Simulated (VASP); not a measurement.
# Ir3C at 2 levels of theory: results, times and hardware

The system is a crystal of composition Ir3C. A run at the r²SCAN level (4 atoms, 5×5×5 shifted k mesh) needed 38 s in VASP, with 1 MPI rank on an Intel Xeon 6975P-C (Granite Rapids). Every run below took under five minutes.

Starting cell: 4 atoms, space group Pm-3m, edges of 3.769 Å, angles of 90°, 13.38 Å³ per atom. Relaxation of cell and atoms, run with VASP 6.6.1. Settings: plane waves to 600 eV with PAW (C, Ir); a 12×12×12 k mesh; no spin polarisation. PBE took 2.3 min with 1 MPI rank on an Intel Xeon. Result: relaxed volume 13.42 Å³/atom, no gap.

Another cell: 4 atoms, space group Pm-3m, edges of 3.661 Å, angles of 90°, 12.27 Å³ per atom. Single point, run with VASP 6.6.1. Settings: plane waves to 520 eV with PAW (C, Ir); a 5×5×5 shifted k mesh; no spin polarisation. r²SCAN took 38 s with 1 MPI rank on an Intel Xeon 6975P-C (Granite Rapids). Result: no gap, pressure 26.4 GPa.

The time of r²SCAN includes a first step with PBE, which took 7.7 s.

Each step of the r²SCAN run was launched with `mpirun -np 1 vasp_std > vasp.out`.

Times are wall-clock times, each measured once on a host shared with other jobs, which makes it rough. The results hold for the settings shown, and need not be converged.
